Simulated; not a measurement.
C5HF8GaO2: results and run times by method

C5HF8GaO2 (SMILES FC(F)(F)C1=CC(C(F)(F)F)=[O+][Ga-]([F])([F])[O]1) has 17 atoms, and is taken here as neutral and with spin multiplicity 1. A run at the CCSD(T)/def2-TZVPP level (527 basis functions) needed 1.9 min, on one NVIDIA H100 GPU and 11 threads of an AMD EPYC 7R13 (Zen 3). Every run below took under five minutes.

Neighbour distances include: Ga–F 1.74 Å, Ga–O 1.91 Å, C–F 1.33 Å, C–O 1.26 Å. Single points, run with an electronic-structure code. Each run used one NVIDIA H100 GPU and 11 threads of an AMD EPYC 7R13 (Zen 3).

Method     Basis                       Energy (hartree)  Correlation energy (hartree)  HOMO–LUMO gap (eV)  Dipole (D)  Wall time  Notes
BLYP-D4    def2-TZVPP (527 functions)  −3065.80787       –                             3.28                –           8.0 s
revPBE-D4  def2-TZVPP (527 functions)  −3065.36659       –                             3.31                –           8.0 s
B97M-V     def2-TZVPP (527 functions)  −3065.14778       –                             3.71                –           7.5 s
r²SCAN-D4  def2-TZVPP (527 functions)  −3065.34717       –                             3.61                3.74        9.0 s      also forces
BHLYP-D4   def2-TZVPP (527 functions)  −3065.35562       –                             7.27                –           4.8 s
HSE06-D4   def2-TZVPP (527 functions)  −3064.41783       –                             4.47                –           6.5 s
PBE0-D4    def2-TZVPP (527 functions)  −3064.46615       –                             5.24                –           5.5 s
PBE-QIDH   def2-TZVPP (527 functions)  −3063.96927       –                             –                   –           5.5 s      24 frozen orbitals
MP2        def2-QZVPP (974 functions)  −3063.09589       −3.94009                      –                   –           10 s       24 frozen orbitals
RPA@PBE    def2-TZVPP (527 functions)  −3063.92947       −5.09578                      –                   –           7.5 s      24 frozen orbitals
CCSD(T)    def2-TZVPP (527 functions)  −3062.60269       −3.53683                      –                   –           1.9 min    24 frozen orbitals

No ratio to BLYP-D4/def2-TZVPP is drawn for the higher levels, because of different settings or a GPU on a shared host.

The CCSD(T)/def2-TZVPP run was launched with:
    dft run in.yaml --threads 11 --pin off --events-out ev --progress --plain --max-ram 174080MiB --backend cuda --devices 0, --max-vram 75GiB

Times are wall-clock times, each measured once on a host shared with other jobs, which makes it rough. The program was a development build of December 2026, and later builds may differ in speed. Unless noted, its times include a search for a lower state from other starts. The results hold for the settings shown, and need not be converged.
